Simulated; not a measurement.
The cost of calculations on CH3Cl2OSc

CH3Cl2OSc has 8 atoms, and is taken here as neutral and with spin multiplicity 1. A geometry optimisation at the PBE0-D4/def2-TZVP level (199 basis functions) needed 57 s, on 4 threads of an Arm Neoverse V1. Every run below took under a minute.

Neighbour distances include: Sc–Cl 2.24 Å, Sc–O 1.78 Å, Sc–C 2.99 Å, C–O 1.41 Å. Single points, computed with an electronic-structure code. Hardware for each run: 2 threads of an Arm Neoverse V1.

Method     Basis                     Energy (hartree)  HOMO–LUMO gap (eV)  Wall time  Notes
r²SCAN-D4  def2-SVP (110 functions)  −1795.84914       4.54                2.5 s      no search from other starts
HF         STO-3G (49 functions)     −1774.66592       –                   0.30 s

No ratio is drawn from the two times, since the runs differ in settings.

Neighbour distances at the start include: Sc–Cl 2.24 Å, Sc–O 1.77 Å, Sc–C 2.99 Å, C–O 1.41 Å. Geometry optimisation, run with an electronic-structure code. Settings: def2-TZVP (199 functions). PBE0-D4 took 57 s on 4 threads of an Arm Neoverse V1. Result: energy −1795.92789 hartree, dipole 3.44 D.

The PBE0-D4/def2-TZVP run was launched with:
    dft run in.yaml --threads 4 --pin off --events-out ev --progress --plain --max-ram 10444MiB

Each time is the wall time of a single run on a shared host, where other jobs can slow it. The times of the program are those of a development build of December 2026. Unless noted, its times include a search for a lower state from other starts. The results hold for the settings shown, and need not be converged.
